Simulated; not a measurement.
# The cost of calculations on Ga26Al6N32

The system is an interface cell of composition Ga26Al6N32. A run at the HSE06 level (64 atoms, 3×4×1 k mesh) took 58 s, on one NVIDIA GB200 GPU and 8 threads of an Arm Neoverse V2.

Cell: 64 atoms, edges of 5.073, 3.114 and 44.400 Å, angles of 90°. Single point with forces, populations and analysis of states, computed with an electronic-structure code. Settings: plane waves to 420 eV with PAW; a 3×4×1 k mesh; no spin polarisation. HSE06 took 58 s on one NVIDIA GB200 GPU and 8 threads of an Arm Neoverse V2. Result: gap 3.46 eV, largest force 0.066 eV/Å.

Another structure of this composition, at the start: 64 atoms, edges of 5.073, 3.114 and 44.504 Å, angles of 90°. Relaxation of the atoms and part of the cell, computed with an electronic-structure code. Further output: populations. Settings: plane waves to 420 eV with PAW; a 4×6×1 k mesh; no spin polarisation. PBEsol took 11 s on one NVIDIA GB200 GPU and 8 threads of an Arm Neoverse V2. Result: gap 2.10 eV.

The HSE06 run was launched with `dft run in.yaml --threads 8 --pin off --max-ram 118750MiB --runs-dir r --events-out ev --progress --plain --backend cuda --devices 0, --max-vram 170GiB`.

Times are wall-clock times, each measured once on a host shared with other jobs, which makes it rough. Other jobs may have used the GPU too. The program was a development build of December 2026, and later builds may differ in speed. Gaps lie between the cell's highest filled and lowest empty level on the k mesh. The results hold for the settings shown, and need not be converged.
